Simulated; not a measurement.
# Timings for BSiNH6F2: HF and PBE0

BSiNH6F2 has 11 atoms, and is taken here as neutral and with spin multiplicity 1. A geometry optimisation at the PBE0-D4/def2-SVP level (104 basis functions) needed 89 s, on 2 threads of an Arm Neoverse V2. Every run below took under five minutes.

Neighbour distances at the start include: Si–N 1.75 Å, B–F 1.32 Å, B–N 1.48 Å, Si–H 1.49 to 1.50 Å. No bond of normal length joins BSiNH4F2 and H2, which come within 2.18 Å. Geometry optimisation, run with an electronic-structure code. Settings: def2-SVP (104 functions). PBE0-D4 took 89 s on 2 threads of an Arm Neoverse V2. Result: energy −571.82498 hartree, dipole 2.16 D.

Neighbour distances at the start include: Si–N 1.75 Å, B–F 1.31 Å, B–N 1.47 Å, Si–H 1.47 to 1.48 Å. No bond of normal length joins BSiNH4F2 and H2, which come within 2.20 Å. Geometry optimisation, computed with an electronic-structure code. Settings: def2-SVP (104 functions). HF took 15 s on 2 threads of an Arm Neoverse V1. Result: energy −570.29261 hartree, dipole 2.21 D.

The PBE0-D4 run was launched with `dft run input.yaml --threads 2 --pin off --max-ram 3072MiB --backend cpu --events-out ev --progress --plain --runs-dir out`.

Each time is the wall time of a single run on a shared host, where other jobs can slow it. The times of the program are those of a development build of December 2026. Unless noted, its times include a search for a lower state from other starts. The results hold for the settings shown, and need not be converged.
